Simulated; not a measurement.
# CH5CuN: results and run times by method

CH5CuN (SMILES [CH3][Cu-][NH2]) has 8 atoms, and is taken here with a charge of −1 and with spin multiplicity 3, which need not be its ground state. A run at the PBE0/def2-TZVPD level (167 basis functions) finished in 30 s, on 2 threads of an Arm Neoverse V1. Every run below took under a minute.

Neighbour distances: Cu–N 1.90 Å, Cu–C 1.95 Å, N–H 1.02 Å, C–H 1.11 Å. Single point, computed with an electronic-structure code. Settings: def2-TZVPD (167 functions); unrestricted. PBE0 took 30 s on 2 threads of an Arm Neoverse V1. Result: energy −1735.99487 hartree.

Another geometry was used too. Neighbour distances: Cu–N 1.87 Å, Cu–C 1.97 Å, N–H 1.02 Å, C–H 1.10 Å. Single point, computed with an electronic-structure code. Settings: def2-SVPD (114 functions); unrestricted; no search from other starts. r²SCAN-D4 took 6.9 s on 2 threads of an Arm Neoverse V1. Result: energy −1735.94983 hartree.

The PBE0/def2-TZVPD run was launched with `dft run input.yaml --threads 2 --pin off --max-ram 4350MiB --events-out events.jsonl --progress --plain --runs-dir runs`.

Times are wall-clock times, each measured once on a host shared with other jobs, which makes it rough. The times of the program are those of a development build of December 2026. Unless noted, its times include a search for a lower state from other starts. Results belong to these settings; their convergence is not shown here.
